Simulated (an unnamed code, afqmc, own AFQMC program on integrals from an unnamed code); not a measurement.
# GaAlGe at 15 levels of theory: results, times and hardware

GaAlGe has 3 atoms, and is taken here as neutral and with spin multiplicity 1. A run at the CCSD(T)/def2-QZVPP level (248 basis functions) finished in 3.2 min in the unnamed code, on 1 thread of an Intel Xeon 6975P-C (Granite Rapids).

Neighbour distances: Ga–Ge 2.46 Å, Al–Ge 2.46 Å, Ga–Al 2.43 Å. Single points, run with the unnamed code.

| Method | Basis | Energy (hartree) | Correlation energy (hartree) | HOMO–LUMO gap (eV) | Dipole (D) | Wall time | Hardware | Notes |
| --- | --- | --- | --- | --- | --- | --- | --- | --- |
| PBE | cc-pVDZ (72 functions) | −4243.45184 | – | – | – | 33 s | 1 thread, Arm Neoverse V1 | unrestricted |
| r²SCAN | cc-pVDZ (72 functions) | −4244.13103 | – | – | 0.97 | 1.8 min | 1 thread, Arm Neoverse V1 | unrestricted; also forces |
| HF | cc-pVDZ (72 functions) | −4240.39763 | – | 6.02 | 1.30 | 3.7 s | 1 thread, Arm Neoverse V1 | also forces |
| B3LYP | cc-pVDZ (72 functions) | −4244.29643 | – | – | – | 24 s | 1 thread, Arm Neoverse V1 | unrestricted |
| PBE0 | cc-pVDZ (72 functions) | −4243.55048 | – | – | – | 3.2 s | 1 thread, Arm Neoverse V1 |  |
| ωB97M-V | cc-pVDZ (72 functions) | −4243.94981 | – | – | 1.14 | 95 s | 1 thread, Arm Neoverse V1 | unrestricted; also forces |
| B2PLYP | cc-pVDZ (72 functions) | −4243.22926 | – | – | – | 36 s | 1 thread, Arm Neoverse V1 | 33 frozen orbitals; unrestricted |
| RPA@PBE | cc-pVDZ (72 functions) | −4240.71330 | −0.33717 | – | – | 49 s | 1 thread, Arm Neoverse V1 | 33 frozen orbitals; unrestricted |
| MRCISD+Q(8,8) | cc-pVDZ (72 functions) | −4240.64402 | – | – | – | 17 s | 1 thread, Arm Neoverse V1 | frozen core |
| SC-NEVPT2(8,8) | cc-pVDZ (72 functions) | −4240.61013 | – | – | – | 15 s | 1 thread, Arm Neoverse V1 | frozen core |
| CCSD(T) | cc-pVDZ (72 functions) | −4240.64138 | −0.24375 | – | – | 15 s | 1 thread, Arm Neoverse V1 | 33 frozen orbitals; also forces |
| CCSD(T) | def2-QZVPP (248 functions) | −4240.84006 | −0.28853 | – | – | 3.2 min | 1 thread, Intel Xeon 6975P-C (Granite Rapids) | 33 frozen orbitals |
| BCCD(T) | cc-pVDZ (72 functions) | −4240.64147 | −0.24384 | – | – | 13 s | 1 thread, Arm Neoverse V1 | 33 frozen orbitals |
| CCSDT(Q) | cc-pVDZ (72 functions) | −4240.64571 | −0.24807 | – | – | 25 s | 1 thread, Arm Neoverse V1 | 33 frozen orbitals |

At the same numerical settings on the same kind of machine, SC-NEVPT2(8,8)/cc-pVDZ took about 4.7 times as long as PBE0/cc-pVDZ, BCCD(T)/cc-pVDZ about 3.9 times and CCSDT(Q)/cc-pVDZ about 7.8 times. No ratio to PBE0/cc-pVDZ is drawn for some of the others, since the runs differ in hardware or settings. ⟨S²⟩ of the unrestricted determinant reaches 0.85, against 0.00 for a pure spin state. CCSDT(Q)/cc-pVDZ lies 4.33 millihartree below CCSD(T)/cc-pVDZ. The T1 diagnostic reaches 0.046, so coupled cluster is less dependable here than usual.

The geometry is the same as above. Single point, run with afqmc (an in-house AFQMC program). Settings: cc-pVDZ (72 functions); unrestricted; 10 correlated electrons; integrals made beforehand. AFQMC/HF (phaseless, with the HF trial state; statistical error 1.97 millihartree) result: energy −4240.63476 hartree.

Another geometry was used too. Neighbour distances: Ga–Ge 2.47 Å, Al–Ge 2.47 Å, Ga–Al 2.41 Å. The geometry need not be a minimum. Single points, run with the unnamed code. Each one ran with 1 thread of an Arm Neoverse V1.

| Method | Basis | Energy (hartree) | Correlation energy (hartree) | Wall time | Notes |
| --- | --- | --- | --- | --- | --- |
| PBE | cc-pVDZ (72 functions) | −4243.45144 | – | 34 s | unrestricted |
| MP2 | aug-cc-pVDZ (99 functions) | −4240.60551 | −0.20506 | 11 s | 33 frozen orbitals; also forces |

No cost ratio is given, since the runs differ in settings. ⟨S²⟩ of the unrestricted determinant reaches 0.58, against 0.00 for a pure spin state.

The CCSD(T)/def2-QZVPP run was launched with `dft run in.yaml --threads 1 --pin off --events-out ev --progress --plain --max-ram 1843MiB`.

Times are wall-clock times, each measured once on a shared host, where other jobs can slow it. The unnamed code was a development build of December 2026, and later builds may differ in speed. Unless noted, its times include a search for a lower state from other starts. Results belong to these settings; their convergence is not shown here.
